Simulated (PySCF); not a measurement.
Timings for C3H2NO: BLYP, B3LYP and more

C3H2NO (SMILES [c-]1ncco1) has 7 atoms, and is taken here with a charge of −1 and with spin multiplicity 1. A run at the B3LYP-D3(BJ)/ma-def2-TZVP level (187 basis functions) needed 6.2 s in PySCF, on 1 thread of an Arm Neoverse V1. Every run below took under a minute.

Neighbour distances: C–O 1.35 to 1.42 Å, C–N 1.33 to 1.38 Å, C–C 1.36 Å, C–H 1.09 Å. Single points, run with PySCF 2.14.0 (with in-house routines). Settings: ma-def2-TZVP (187 functions); density fitting. Each one ran with 1 thread of an Arm Neoverse V1.

Method        Energy (hartree)  HOMO–LUMO gap (eV)  Wall time
BLYP-D3(BJ)   −245.50221        2.25                14 s
OPBE          −245.43728        2.13                14 s
B3LYP-D3(BJ)  −245.56029        3.61                6.2 s
HSE06         −245.28997        3.35                15 s
PBE0-D3(BJ)   −245.27264        3.99                5.8 s

On like hardware and at like settings, PBE0-D3(BJ) took about 0.43 times as long as BLYP-D3(BJ). A ratio under one can come from fewer iterations or a quieter host. The highest filled level lies above zero in at least one run, where the extra charge is then held only by the finite basis.

Times are wall-clock times, each measured once on a host shared with other jobs, which makes it rough. Results belong to these settings; their convergence is not shown here.
